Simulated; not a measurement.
# What PBE and r²SCAN cost for Ca27CuF54

The system is a supercell of composition Ca27CuF54. A run at the r²SCAN level (82 atoms, 1×1×1 k mesh) took 65 s, on 8 threads of an Intel Xeon Platinum 8259CL (Cascade Lake). Every run below took under five minutes.

Cell: 82 atoms, edges of 11.692 Å, angles of 60°, 13.78 Å³ per atom. Single points with forces, computed with an electronic-structure code. Settings: spin-polarised; total moment held. Each run used 8 threads of an Intel Xeon Platinum 8259CL (Cascade Lake).
- PBE (plane waves to 420 eV with PAW (an earlier set); 1×1×1 shifted mesh): 70 s; gap 0.58 eV, largest force 0.012 eV/Å, net moment 1.00 μB
- r²SCAN (plane waves to 500 eV with PAW (an earlier set); 1×1×1 mesh): 65 s; gap 0.91 eV, largest force 0.029 eV/Å, net moment 1.00 μB

No ratio is drawn from the two times, since the runs differ in settings.

The r²SCAN run was launched with `dft run input.yaml --threads 8 --pin off --max-ram 19783MiB --backend cpu --events-out ev --progress --plain --runs-dir out`.

Times are wall-clock times, each measured once on a host shared with other jobs, which makes it rough. The program was a development build of December 2026, and later builds may differ in speed. With spin, its times can include a search for a lower state. Gaps lie between the cell's highest filled and lowest empty level on the k mesh. The results hold for the settings shown, and need not be converged.
